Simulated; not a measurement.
# How long does HSE06 take for InGa3N4?

The system is a crystal of composition InGa3N4. A run at the HSE06 level (16 atoms, 4×4×4 k mesh) finished in 4.1 min, on 4 threads of an Arm Neoverse V1. Every run below took under five minutes.

Cell: 16 atoms, space group Cmc2_1, edges of 5.303, 6.554 and 6.547 Å, angles of 120°, 90° and 90°, 12.31 Å³ per atom. Single points with bands on a path, computed with an electronic-structure code. Settings: no spin polarisation. Each one ran with 4 threads of an Arm Neoverse V1.
- PBEsol (plane waves to 420 eV with PAW; 4×4×4 mesh; also forces and stress): 13 s; gap 1.09 eV, pressure 0.0 GPa, largest force 0.005 eV/Å
- r²SCAN (plane waves to 500 eV with PAW; 6×6×6 mesh; also forces, stress and fields on a grid): 71 s; gap 1.51 eV, pressure 0.4 GPa, largest force 0.065 eV/Å
- HSE06 (plane waves to 420 eV with PAW; 4×4×4 mesh): 4.1 min; gap 2.30 eV

No ratio to PBEsol is drawn for r²SCAN or HSE06, since the runs differ in settings. From PBEsol to HSE06 the gap goes from 1.09 to 2.30 eV.

The HSE06 run was launched with `dft run input.yaml --threads 4 --pin off --max-ram 10240MiB --backend cpu --events-out ev --progress --plain --runs-dir out`.

Times are wall-clock times, each measured once on a shared host, where other jobs can slow it. The program was a development build of December 2026, and later builds may differ in speed. Gaps are read on the k mesh, which can miss the band edges. Results belong to these settings; their convergence is not shown here.
